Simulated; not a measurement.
# CH4NSi2: results and run times by method

CH4NSi2 has 8 atoms, and is taken here with a charge of −1 and with spin multiplicity 1. A run at the CCSD(T)/def2-TZVPPD level (238 basis functions) took 9.7 min, on 2 threads of an Arm Neoverse V2. Every run below took under ten minutes.

Neighbour distances include: Si–N 1.75 Å, Si–C 1.76 to 1.79 Å, C–N 1.48 Å, Si–H 1.49 to 1.56 Å. Single points, run with an electronic-structure code. Settings: def2-TZVPPD (238 functions). Each one ran with 2 threads of an Arm Neoverse V2.

| Method | Energy (hartree) | Correlation energy (hartree) | HOMO–LUMO gap (eV) | Wall time | Notes |
| --- | --- | --- | --- | --- | --- |
| PBE-D4 | −673.83905 | – | – | 3.6 s |  |
| r²SCAN-D4 | −674.13482 | – | – | 7.5 s |  |
| B3LYP-D4 | −674.29697 | – | – | 5.0 s |  |
| PBE0-D4 | −673.88847 | – | 3.74 | 4.8 s |  |
| ωB97M-V | −674.15783 | – | – | 15 s |  |
| CCSD(T) | −673.15171 | −0.69435 | – | 9.7 min | 12 frozen orbitals |

On like hardware and at like settings, r²SCAN-D4 took about 2.1 times as long as PBE-D4, ωB97M-V about 4.2 times and CCSD(T) about 160 times.

The CCSD(T) run was launched with `dft run in.yaml --threads 2 --pin off --events-out ev --progress --plain --max-ram 4352MiB`.

Times are wall-clock times, each measured once on a host shared with other jobs, which makes it rough. The times of the program are those of a development build of December 2026. Unless noted, its times include a search for a lower state from other starts. The results hold for the settings shown, and need not be converged.
